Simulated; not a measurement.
# How long does RPA@PBE take for Ge7Te8?

Ge7Te8 has 15 atoms, and is taken here as neutral and with spin multiplicity 1. A run at the RPA@PBE/def2-SVP level (432 basis functions) took 32 s, on one NVIDIA H100 GPU and 2 threads of an AMD EPYC 7R13 (Zen 3), building on an earlier run.

Neighbour distances: Ge–Te 2.40 to 2.80 Å, Ge–Ge 2.46 to 2.98 Å. Single points, computed with an electronic-structure code. Settings: def2-SVP (432 functions); no search from other starts; core potential; started from an earlier run. Each run used one NVIDIA H100 GPU and 2 threads of an AMD EPYC 7R13 (Zen 3).
- PBE-D4 (density fitting; also forces): 4.5 s; energy −16679.70000 hartree, HOMO–LUMO gap 0.13 eV, dipole 2.12 D
- r²SCAN-D4 (density fitting): 6.5 s; energy −16682.66434 hartree, HOMO–LUMO gap 0.13 eV
- PBE0-D4 (density fitting): 6.5 s; energy −16680.14234 hartree, HOMO–LUMO gap 0.52 eV
- PBE-QIDH (95 frozen orbitals; density fitting): 8.5 s; energy −16675.39330 hartree
- MP2 (95 frozen orbitals): 13 s; energy −16664.49663 hartree, correlation energy −2.49562 hartree
- RPA@PBE (95 frozen orbitals): 32 s; energy −16665.39992 hartree, correlation energy −3.65612 hartree

No ratio to PBE-D4 is drawn for the higher levels, since the runs differ in settings.

The RPA@PBE run was launched with `dft run in.yaml --threads 2 --pin off --events-out ev --progress --plain --max-ram 32768MiB --backend cuda --devices 0, --max-vram 18GiB`.

Times are wall-clock times, each measured once on a shared host, where other jobs can slow it. Other jobs may have used the GPU too. The times of the program are those of a development build of December 2026. The results hold for the settings shown, and need not be converged.
